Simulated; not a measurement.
# How long does CCSD(T) take for C2HAlB?

C2HAlB (SMILES [BH]1[C]2=[C-][Al]12) has 5 atoms, and is taken here with a charge of −1 and with spin multiplicity 1. A run at the CCSD(T)/def2-SVPD level (92 basis functions) finished in 3.6 s, on 1 thread of an Intel Xeon 6975P-C (Granite Rapids). Every run below took under ten seconds.

Neighbour distances include: Al–C 2.15 to 2.25 Å, Al–B 2.24 Å, C–C 1.30 Å, B–C 1.46 Å. Single points, run with an electronic-structure code. Hardware for each run: 1 thread of an Intel Xeon 6975P-C (Granite Rapids).
- PBE0 (def2-TZVPD, 163 functions; also forces): 2.9 s; energy −343.80035 hartree, HOMO–LUMO gap 2.88 eV
- MP2 (def2-TZVPPD, 176 functions; 8 frozen orbitals): 3.3 s; energy −343.32060 hartree, correlation energy −0.46537 hartree
- CCSD(T) (def2-SVPD, 92 functions; 8 frozen orbitals): 3.6 s; energy −343.11164 hartree, correlation energy −0.45164 hartree

No ratio to PBE0/def2-TZVPD is drawn for MP2/def2-TZVPPD or CCSD(T)/def2-SVPD, since the runs differ in settings.

Another geometry was used too. Neighbour distances include: Al–C 2.13 to 2.20 Å, Al–B 2.26 Å, C–C 1.30 Å, B–C 1.47 Å. Single point, computed with an electronic-structure code. Settings: def2-SVPD (92 functions); no search from other starts. r²SCAN-D4 took 0.93 s on 1 thread of an Intel Xeon 6975P-C (Granite Rapids). Result: energy −343.76168 hartree.

The CCSD(T)/def2-SVPD run was launched with `dft run input.yaml --threads 1 --pin off --max-ram 2610MiB --events-out events.jsonl --progress --plain --runs-dir runs`.

Times are wall-clock times, each measured once on a host shared with other jobs, which makes it rough. The program was a development build of December 2026, and later builds may differ in speed. Unless noted, its times include a search for a lower state from other starts. Results belong to these settings; their convergence is not shown here.
